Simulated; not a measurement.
# The cost of calculations on Na3PS4

The system is a crystal of composition Na3PS4. A run at the HSE06 level (8 atoms, 4×4×4 k mesh) finished in 40 s, on 4 threads of an Arm Neoverse V2. Every run below took under five minutes.

Cell: 8 atoms, space group I-43m, edges of 6.038 Å, angles of 109.5°, 21.18 Å³ per atom. Single points with forces and stress, computed with an electronic-structure code. Settings: no spin polarisation.
- PBE (plane waves to 420 eV with PAW; 6×6×6 mesh; also bands on a path and fields on a grid): 5.1 s on 4 threads of an Arm Neoverse V2; gap 2.29 eV, pressure 1.4 GPa, largest force 0.228 eV/Å
- r²SCAN (plane waves to 500 eV with PAW; 4×4×4 mesh): 5.3 s on 2 threads of an Arm Neoverse V1; gap 2.69 eV, pressure 0.0 GPa, largest force 0.003 eV/Å
- HSE06 (plane waves to 420 eV with PAW; 4×4×4 mesh; also bands on a path and fields on a grid): 40 s on 4 threads of an Arm Neoverse V2; gap 3.39 eV, pressure 0.1 GPa, largest force 0.146 eV/Å
- PBE0 (plane waves to 420 eV with PAW; 4×4×4 mesh; also bands on a path): 40 s on 4 threads of an Arm Neoverse V2; gap 4.11 eV, pressure 0.0 GPa, largest force 0.161 eV/Å

No ratio to PBE is drawn for r²SCAN, HSE06 or PBE0, since the runs differ in hardware or settings.

Starting cell: 8 atoms, space group I-43m, edges of 6.016 Å, angles of 109.5°, 20.95 Å³ per atom. Relaxations of cell and atoms, computed with an electronic-structure code. Settings: a 6×6×6 k mesh; no spin polarisation.
- PBE (plane waves to 420 eV with PAW): 6.2 s on 4 threads of an Arm Neoverse V2; relaxed volume 21.91 Å³/atom, gap 2.26 eV
- r²SCAN (plane waves to 500 eV with PAW): 71 s on 1 thread of an Arm Neoverse V1; relaxed volume 21.20 Å³/atom, gap 2.69 eV

No ratio is drawn from the two times, since the runs differ in hardware and settings.

The HSE06 run was launched with `dft run input.yaml --threads 4 --pin off --max-ram 5529MiB --backend cpu --events-out ev --progress --plain --runs-dir out`.

Times are wall-clock times, each measured once on a shared host, where other jobs can slow it. The program was a development build of December 2026, and later builds may differ in speed. Gaps are read on the k mesh, which can miss the band edges. The results hold for the settings shown, and need not be converged.
